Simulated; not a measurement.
Timings for CH2LiSi: PBE, CCSD(T) and more

CH2LiSi has 5 atoms, and is taken here as neutral and with spin multiplicity 2. A run at the CCSD(T)/def2-TZVPP level (120 basis functions) finished in 25 s, on 2 threads of an Arm Neoverse V1. Every run below took under a minute.

Neighbour distances: Si–C 1.71 Å, Li–C 1.88 Å, Si–H 1.49 Å. Single points, run with an electronic-structure code. Settings: def2-TZVPP (120 functions); unrestricted. Each one ran with 2 threads of an Arm Neoverse V1.

Method     Energy (hartree)  Correlation energy (hartree)  Wall time  Notes
PBE-D4     −335.98238        –                             2.7 s
r²SCAN-D4  −336.15304        –                             6.0 s
B3LYP-D4   −336.24454        –                             3.0 s
PBE0-D4    −336.01485        –                             3.3 s
ωB97M-V    −336.15530        –                             10 s
CCSD(T)    −335.65339        −0.33396                      25 s       6 frozen orbitals

No ratio to PBE-D4 is drawn for the higher levels, because of different settings or searches for a lower state. ⟨S²⟩ of the unrestricted determinant reaches 1.18, against 0.75 for a pure spin state. The T1 diagnostic reaches 0.059, so coupled cluster is less dependable here than usual.

The CCSD(T) run was launched with:
    dft run in.yaml --threads 2 --pin off --events-out ev --progress --plain --max-ram 4352MiB

Each time is the wall time of a single run on a host shared with other jobs, which makes it rough. The times of the program are those of a development build of December 2026. Unless noted, its times include a search for a lower state from other starts. Results belong to these settings; their convergence is not shown here.
